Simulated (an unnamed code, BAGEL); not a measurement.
# The cost of calculations on SiNH4SF

SiNH4SF has 8 atoms, and is taken here with a charge of +1 and with spin multiplicity 2. A run at the r²SCAN50-D4/def2-SVP level (84 basis functions) finished in 8.0 s in the unnamed code, on 2 threads of an Arm Neoverse V2.

Neighbour distances include: Si–S 2.12 Å, Si–F 1.60 Å, Si–N 1.69 Å, S–H 1.34 Å. Single point, run with the unnamed code. Settings: def2-SVP (84 functions); restricted open-shell; density fitting. r²SCAN50-D4 took 8.0 s on 2 threads of an Arm Neoverse V2. Result: energy −843.92065 hartree.

Neighbour distances include: Si–S 2.12 Å, Si–F 1.60 Å, Si–N 1.69 Å, S–H 1.34 Å. Single point, run with BAGEL 1.2.2. Settings: cc-pVTZ (184 functions); unrestricted; density fitting with cc-pvqz-jkfit. HF took 26 s on 1 thread of an Arm Neoverse V2. Result: energy −842.58161 hartree.

The r²SCAN50-D4/def2-SVP run was launched with `dft run in.yaml --threads 2 --pin off --events-out ev --progress --plain --max-ram 4352MiB`.

Times are wall-clock times, each measured once on a shared host, where other jobs can slow it. The unnamed code was a development build of December 2026, and later builds may differ in speed. Unless noted, its times include a search for a lower state from other starts. Results belong to these settings; their convergence is not shown here.
